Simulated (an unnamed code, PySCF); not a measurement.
CH4Si at 13 levels of theory: results, times and hardware

CH4Si has 6 atoms, and is taken here with a charge of +1 and with spin multiplicity 2. A run at the CCSDT(Q)/cc-pVTZ level (120 basis functions) needed 39 s in the unnamed code, on one NVIDIA H100 GPU and 2 threads of an AMD EPYC 7R13 (Zen 3).

Neighbour distances: Si–C 1.88 Å, Si–H 1.49 Å, C–H 1.09 Å. Single points, run with the unnamed code.

Method          Basis                      Energy (hartree)  Correlation energy (hartree)  Wall time  Hardware                                            Notes
PBE             cc-pVTZ (120 functions)    −329.44766        –                             2.9 s      1 × NVIDIA H100 + 2 threads, AMD EPYC 7R13 (Zen 3)  unrestricted
r²SCAN          cc-pVTZ (120 functions)    −329.60375        –                             3.1 s      1 × NVIDIA H100 + 2 threads, AMD EPYC 7R13 (Zen 3)  unrestricted
HF              cc-pVTZ (120 functions)    −328.82573        –                             0.97 s     1 thread, AMD EPYC 7R13 (Zen 3)                     unrestricted
B3LYP           cc-pVTZ (120 functions)    −329.68392        –                             3.4 s      1 × NVIDIA H100 + 2 threads, AMD EPYC 7R13 (Zen 3)  unrestricted
PBE0            cc-pVTZ (120 functions)    −329.48353        –                             5.5 s      1 × NVIDIA H100 + 2 threads, AMD EPYC 7R13 (Zen 3)  unrestricted
ωB97M-V         cc-pVTZ (120 functions)    −329.60564        –                             4.8 s      1 × NVIDIA H100 + 2 threads, AMD EPYC 7R13 (Zen 3)  unrestricted
B2PLYP          cc-pVTZ (120 functions)    −329.49737        –                             4.8 s      1 × NVIDIA H100 + 2 threads, AMD EPYC 7R13 (Zen 3)  6 frozen orbitals; unrestricted
MP2             def2-mTZVP (53 functions)  −329.04272        −0.23827                      0.91 s     1 thread, AMD EPYC 7B13 (Zen 3)                     no frozen orbitals; restricted open-shell; also forces
RPA@PBE         cc-pVTZ (120 functions)    −329.28601        −0.48435                      2.9 s      1 × NVIDIA H100 + 2 threads, AMD EPYC 7R13 (Zen 3)  6 frozen orbitals; unrestricted
SC-NEVPT2(9,9)  cc-pVDZ (52 functions)     −329.00059        –                             7.5 s      1 thread, AMD EPYC 7B13 (Zen 3)                     frozen core; restricted open-shell
CCSD(T)         cc-pVTZ (120 functions)    −329.11727        −0.29153                      9.0 s      1 × NVIDIA H100 + 2 threads, AMD EPYC 7R13 (Zen 3)  6 frozen orbitals; unrestricted
CCSDT(Q)        cc-pVTZ (120 functions)    −329.11860        −0.29285                      39 s       1 × NVIDIA H100 + 2 threads, AMD EPYC 7R13 (Zen 3)  6 frozen orbitals; unrestricted

No ratio to PBE/cc-pVTZ is drawn for the higher levels, because of different hardware or settings or searches for a lower state. CCSDT(Q)/cc-pVTZ lies 1.33 millihartree below CCSD(T)/cc-pVTZ.

Another geometry was used too. Neighbour distances: Si–C 1.83 Å, Si–H 1.50 Å, C–H 1.10 to 1.11 Å. Single points, run with PySCF 2.14.0 (with in-house routines). Settings: ma-def2-TZVP (100 functions); unrestricted. Each run used 1 thread of an Intel Xeon Platinum 8259CL (Cascade Lake).

Method   Energy (hartree)  Correlation energy (hartree)  Notes
HF       −328.82252        –                             density fitting
M06-2X   −329.61178        –                             density fitting
MP2      −329.06332        −0.24079                      6 frozen orbitals
CCSD(T)  −329.10471        −0.28218                      6 frozen orbitals

No ratio to HF is drawn for M06-2X, MP2 or CCSD(T), since the runs differ in settings. MP2 gives 85 % of the correlation energy of CCSD(T).

The CCSDT(Q)/cc-pVTZ run was launched with:
    dft run in.yaml --threads 2 --pin off --events-out ev --progress --plain --max-ram 24576MiB --backend cuda --devices 0, --max-vram 18GiB

Times are wall-clock times, each measured once on a shared host, where other jobs can slow it. Other jobs may have used the GPU too. The unnamed code was a development build of December 2026, and later builds may differ in speed. Unless noted, its times include a search for a lower state from other starts. The results hold for the settings shown, and need not be converged.
